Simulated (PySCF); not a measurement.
# GdN3O9 at 4 levels of theory: results, times and hardware

GdN3O9 has 13 atoms, and is taken here as neutral and with spin multiplicity 1. A run at the PBE0 level (201 basis functions) needed 19 s in PySCF, on 4 threads of an Arm Neoverse V2, building on an earlier run. Every run below took under a minute.

Neighbour distances: Gd–O 2.36 Å, Gd–N 2.81 Å, N–O 1.20 to 1.31 Å. Single points with forces, computed with PySCF 2.14.0. Settings: Gd lcecp-1-SVP with ECP53, O def2-SVP, N def2-SVP (201 functions); density fitting; 7 f electrons in the core, outside the multiplicity; started from an earlier run. Hardware for each run: 4 threads of an Arm Neoverse V2.

| Method | Energy (hartree) | HOMO–LUMO gap (eV) | Wall time |
| --- | --- | --- | --- |
| PBE | −875.67703 | 3.63 | 13 s |
| CAM-B3LYP | −876.11500 | 9.02 | 26 s |
| PBE0 | −875.55183 | 6.42 | 19 s |
| ωB97X | −876.21913 | 11.12 | 26 s |

No ratio to PBE is drawn for CAM-B3LYP, PBE0 or ωB97X, because of a start from an earlier run.

The PBE0 run was launched with `OMP_NUM_THREADS=4 python run.py`.

Each time is the wall time of a single run on a host shared with other jobs, which makes it rough. Results belong to these settings; their convergence is not shown here.
